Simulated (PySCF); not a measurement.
# The cost of calculations on C8H10ClN

C8H10ClN (SMILES CC1(C#N)CC12CCC2Cl) has 20 atoms, and is taken here as neutral and with spin multiplicity 1. An NMR calculation at the ωB97X-D/pcSseg-1 level (227 basis functions) finished in 46 s in PySCF, on 1 thread of an Intel Xeon 6975P-C (Granite Rapids). Every run below took under a minute.

Neighbour distances: C–Cl 1.78 Å, C–N 1.15 Å, C–C 1.42 to 1.54 Å, C–H 1.08 to 1.09 Å. NMR calculation, computed with PySCF 2.14.0 (with in-house routines). Settings: pcSseg-1 (227 functions); density fitting; continuum solvent, benzene. ωB97X-D took 46 s on 1 thread of an Intel Xeon 6975P-C (Granite Rapids). Result: mean C shielding 143.7 ppm, mean H shielding 29.72 ppm, HOMO–LUMO gap 11.91 eV.

Another geometry was used too. Neighbour distances: C–Cl 1.77 Å, C–N 1.15 Å, C–C 1.44 to 1.54 Å, C–H 1.08 to 1.09 Å. Single point, run with PySCF 2.14.0 (with in-house routines). Settings: pcseg-1 (194 functions); density fitting; continuum solvent, cyclohexane. BP86 took 13 s on 1 thread of an Intel Xeon 6975P-C (Granite Rapids). Result: energy −825.71948 hartree, HOMO–LUMO gap 6.02 eV, dipole 2.74 D.

Times are wall-clock times, each measured once on a shared host, where other jobs can slow it. The results hold for the settings shown, and need not be converged.
